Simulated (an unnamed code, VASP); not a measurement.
# What PBE and HSE06 cost for Fe

The system is a periodic cell of composition Fe. A run at the HSE06 level (1 atom, 7×7×7 k mesh) finished in 85 s in the unnamed code, on one NVIDIA H100 GPU and 2 threads of an AMD EPYC 7R13 (Zen 3).

Cell: 1 atom, edges of 2.482, 2.514 and 2.525 Å, angles of 60.2°, 60.2° and 59°, 11.08 Å³ per atom. Single points with forces and stress, computed with the unnamed code. Settings: spin-polarised.
- PBE (all-electron LAPW; 13×13×13 mesh; also populations): 3.8 min on 2 threads of an Arm Neoverse V1; no gap, pressure −9.7 GPa, net moment 1.13 μB
- r²SCAN (plane waves to 500 eV with PAW; 7×7×7 mesh; also DOS): 19 s on 2 threads of an Arm Neoverse V1; no gap, pressure 20.8 GPa, net moment 2.74 μB
- HSE06 (plane waves to 420 eV with PAW; 7×7×7 mesh; also bands on a path): 85 s on one NVIDIA H100 GPU and 2 threads of an AMD EPYC 7R13 (Zen 3); no gap, pressure 31.2 GPa, net moment 2.99 μB

No ratio to PBE is drawn for r²SCAN or HSE06, since the runs differ in hardware or settings.

Starting cell: 1 atom, space group R-3m, edges of 2.359 Å, angles of 70.5°, 11.29 Å³ per atom. Relaxation of cell and atoms, run with VASP 6.6.1. Further output: populations. Settings: plane waves to 600 eV with PAW (Fe); a 9×9×9 k mesh; spin-polarised; r²SCAN. Result: relaxed volume 12.20 Å³/atom, no gap, net moment 2.86 μB.

r²SCAN includes a first step with PBE.

Each step of the r²SCAN (VASP) run was launched with `mpirun -np 1 vasp_std > vasp.out`.

Times are wall-clock times, each measured once on a host shared with other jobs, which makes it rough. Other jobs may have used the GPU too. The times of the unnamed code are those of a development build of December 2026. With spin, its times can include a search for a lower state. Some runs may not have reached the lowest state. The results hold for the settings shown, and need not be converged.
